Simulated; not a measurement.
What PBE and PBE0 cost for Co4O4

Co4O4 has 8 atoms, and is taken here with a charge of −1 and with spin multiplicity 2. A run at the PBE0-D4/def2-TZVPD level (352 basis functions) finished in 7.0 min, on 4 threads of an Arm Neoverse V2, building on an earlier run. Every run below took under ten minutes.

Neighbour distances: Co–Co 2.38 to 2.78 Å, Co–O 1.73 to 1.82 Å. Single points, computed with an electronic-structure code. Settings: unrestricted; no search from other starts. Each run used 4 threads of an Arm Neoverse V2.

Method     Basis                       Energy (hartree)  Wall time  Notes
PBE-D4     def2-TZVPD (352 functions)  −5831.26001       2.1 min    started from an earlier run
r²SCAN-D4  def2-TZVPD (352 functions)  −5832.23849       4.4 min    started from an earlier run; also forces
HF         6-31G (144 functions)       −5824.11598       78 s
PBE0-D4    def2-TZVPD (352 functions)  −5831.10938       7.0 min    started from an earlier run

No ratio to PBE-D4/def2-TZVPD is drawn for r²SCAN-D4/def2-TZVPD or PBE0-D4/def2-TZVPD, because of different settings or a start from an earlier run. ⟨S²⟩ of the unrestricted determinant reaches 6.27, against 0.75 for a pure spin state.

The PBE0-D4/def2-TZVPD run was launched with:
    dft run in.yaml --threads 4 --pin off --events-out ev --progress --plain --max-ram 6963MiB

Each time is the wall time of a single run on a shared host, where other jobs can slow it. The program was a development build of December 2026, and later builds may differ in speed. The results hold for the settings shown, and need not be converged.
